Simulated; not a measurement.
Timings for Hf4Si4O15: PBE, HSE06 and more

The system is a supercell of composition Hf4Si4O15. A run at the HSE06 level (23 atoms, 1×1×1 shifted k mesh) took 7.3 s, on one NVIDIA H100 GPU and 2 threads of an AMD EPYC 7R13 (Zen 3). Every run below took under ten seconds.

Cell: 23 atoms, edges of 6.647, 6.647 and 6.015 Å, angles of 90°, 11.55 Å³ per atom. Single points with forces, run with an electronic-structure code. Settings: no spin polarisation. Each one ran with one NVIDIA H100 GPU and 2 threads of an AMD EPYC 7R13 (Zen 3).

Method  Basis                         k mesh         Gap (eV)  Largest force (eV/Å)  Wall time
PBE     PAW (an earlier set), 420 eV  2×2×2 shifted  3.48      0.122                 2.8 s
r²SCAN  PAW (an earlier set), 500 eV  1×1×1 shifted  3.87      0.473                 2.2 s
HSE06   PAW (an earlier set), 420 eV  1×1×1 shifted  4.79      0.578                 7.3 s

No ratio to PBE is drawn for r²SCAN or HSE06, since the runs differ in settings.

Times are wall-clock times, each measured once on a host shared with other jobs, which makes it rough. Other jobs may have used the GPU too. The program was a development build of December 2026, and later builds may differ in speed. Gaps lie between the cell's highest filled and lowest empty level on the k mesh. The 1×1×1 mesh is coarse, and a denser one would cost more. The results hold for the settings shown, and need not be converged.
